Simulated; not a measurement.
# What r²SCAN and CCSD(T) cost for C5H6N2SSi

C5H6N2SSi (SMILES C1=N[SiH2]c2sncc2C1) has 15 atoms, and is taken here as neutral and with spin multiplicity 1. A run at the CCSD(T)/def2-SVP level (164 basis functions) finished in 59 s, on 4 threads of an Arm Neoverse V1.

Neighbour distances include: N–S 1.67 Å, C–S 1.73 Å, Si–N 1.76 Å, Si–C 1.87 Å. Single points, run with an electronic-structure code. Each run used 4 threads of an Arm Neoverse V1.
- MP2 (def2-TZVPP, 385 functions; 17 frozen orbitals): 18 s; energy −989.79645 hartree, correlation energy −1.47508 hartree
- CCSD(T) (def2-SVP, 164 functions; 17 frozen orbitals): 59 s; energy −989.03574 hartree, correlation energy −1.30523 hartree

No ratio is drawn from the two times, since the runs differ in settings.

Another geometry was used too. Neighbour distances include: N–S 1.63 Å, C–S 1.72 Å, Si–N 1.73 Å, Si–C 1.87 Å. Single point, computed with an electronic-structure code. Settings: def2-SVP (164 functions); no search from other starts. r²SCAN-D4 took 2.9 s on 4 threads of an Arm Neoverse V1. Result: energy −990.66240 hartree.

The CCSD(T)/def2-SVP run was launched with `dft run input.yaml --threads 4 --pin off --max-ram 7830MiB --events-out events.jsonl --progress --plain --runs-dir runs`.

Each time is the wall time of a single run on a host shared with other jobs, which makes it rough. The times of the program are those of a development build of December 2026. Unless noted, its times include a search for a lower state from other starts. Results belong to these settings; their convergence is not shown here.
